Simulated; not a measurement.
# How long does r²SCAN take for C4H6ClFO?

C4H6ClFO (SMILES FC1OCC1CCl) has 13 atoms, and is taken here as neutral and with spin multiplicity 1. A run at the r²SCAN-D4/def2-SVP level (132 basis functions) needed 1.6 s, on 4 threads of an Arm Neoverse V1.

Neighbour distances include: C–Cl 1.78 Å, C–F 1.37 Å, C–O 1.40 to 1.43 Å, C–C 1.51 to 1.54 Å. Single points, computed with an electronic-structure code. Each run used 4 threads of an Arm Neoverse V1.

| Method | Basis | Energy (hartree) | Wall time | Notes |
| --- | --- | --- | --- | --- |
| r²SCAN-D4 | def2-SVP (132 functions) | −790.67380 | 1.6 s | no search from other starts |
| HF | STO-3G (45 functions) | −779.57030 | 0.18 s |  |

No ratio is drawn from the two times, since the runs differ in settings.

The r²SCAN-D4/def2-SVP run was launched with `dft run input.yaml --threads 4 --pin off --max-ram 7830MiB --events-out events.jsonl --progress --plain --runs-dir runs`.

Each time is the wall time of a single run on a shared host, where other jobs can slow it. The times of the program are those of a development build of December 2026. Unless noted, its times include a search for a lower state from other starts. Results belong to these settings; their convergence is not shown here.
